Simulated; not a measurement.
# ZrMnS2: results and run times by method

The system is a crystal of composition ZrMnS2. A relaxation of cell and atoms at the r²SCAN level (8 atoms, 8×8×8 k mesh) needed 12 min, on 1 thread of an Arm Neoverse V2.

Starting cell: 8 atoms, space group P4/mmm, edges of 5.222 Å, angles of 90°, 17.80 Å³ per atom. Relaxation of cell and atoms, computed with an electronic-structure code. Further output: populations and fields on a grid. Settings: plane waves to 500 eV with PAW; an 8×8×8 k mesh; spin-polarised. r²SCAN took 12 min on 1 thread of an Arm Neoverse V2. Result: relaxed volume 17.63 Å³/atom, no gap, net moment 8.32 μB.

Starting cell: 8 atoms, space group P4/mmm, edges of 5.052 Å, angles of 90°, 16.12 Å³ per atom. Relaxation of cell and atoms, computed with an electronic-structure code. Further output: populations. Settings: plane waves to 420 eV with PAW; an 8×8×8 k mesh; spin-polarised. PBEsol took 3.9 min on 1 thread of an Intel Xeon Platinum 8488C (Sapphire Rapids). Result: relaxed volume 16.68 Å³/atom, no gap, net moment 7.88 μB.

The r²SCAN run was launched with `dft run input.yaml --threads 1 --pin off --max-ram 2560MiB --backend cpu --events-out ev --progress --plain --runs-dir out`.

Each time is the wall time of a single run on a host shared with other jobs, which makes it rough. The times of the program are those of a development build of December 2026. With spin, its times can include a search for a lower state. Some runs may not have reached the lowest state. The results hold for the settings shown, and need not be converged.
